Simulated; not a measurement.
# The cost of calculations on C4H7AlO

C4H7AlO (SMILES C=C(C)[CH]1[O][AlH]1) has 13 atoms, and is taken here as neutral and with spin multiplicity 1. A run at the CCSD(T)/def2-TZVPP level (295 basis functions) needed 16 min, on 4 threads of an Arm Neoverse V2.

Neighbour distances include: Al–O 1.71 Å, Al–C 1.90 Å, C–O 1.47 Å, C–C 1.33 to 1.50 Å. Single points, run with an electronic-structure code. Hardware for each run: 4 threads of an Arm Neoverse V2.

| Method | Basis | Energy (hartree) | Correlation energy (hartree) | HOMO–LUMO gap (eV) | Dipole (D) | Wall time | Notes |
| --- | --- | --- | --- | --- | --- | --- | --- |
| PBE-D4 | def2-TZVPP (295 functions) | −473.92514 | – | 2.90 | 2.53 | 3.6 s | also forces |
| r²SCAN-D4 | def2-TZVPP (295 functions) | −474.18650 | – | 3.31 | 2.68 | 7.0 s | also forces |
| B3LYP-D4 | def2-TZVPP (295 functions) | −474.38918 | – | 4.27 | 2.81 | 8.0 s | also forces |
| PBE0-D4 | def2-TZVPP (295 functions) | −473.96187 | – | 4.66 | – | 4.5 s |  |
| ωB97X-V | def2-TZVPP (295 functions) | −474.22999 | – | 8.72 | – | 11 s |  |
| B2PLYP | def2-TZVPP (295 functions) | −474.03279 | – | – | – | 10 s | 10 frozen orbitals |
| MP2 | def2-QZVPP (565 functions) | −473.42967 | −1.04216 | – | – | 49 s | 10 frozen orbitals |
| CCSD(T) | def2-TZVPP (295 functions) | −473.42923 | −1.05962 | – | – | 16 min | 10 frozen orbitals |

At the same numerical settings on the same kind of machine, r²SCAN-D4/def2-TZVPP took about 2.0 times as long as PBE-D4/def2-TZVPP, and B3LYP-D4/def2-TZVPP about 2.2 times. No ratio to PBE-D4/def2-TZVPP is drawn for the other higher levels, since the runs differ in settings.

The CCSD(T)/def2-TZVPP run was launched with `dft run in.yaml --threads 4 --pin off --events-out ev --progress --plain --max-ram 10444MiB`.

Each time is the wall time of a single run on a host shared with other jobs, which makes it rough. The program was a development build of December 2026, and later builds may differ in speed. Unless noted, its times include a search for a lower state from other starts. Results belong to these settings; their convergence is not shown here.
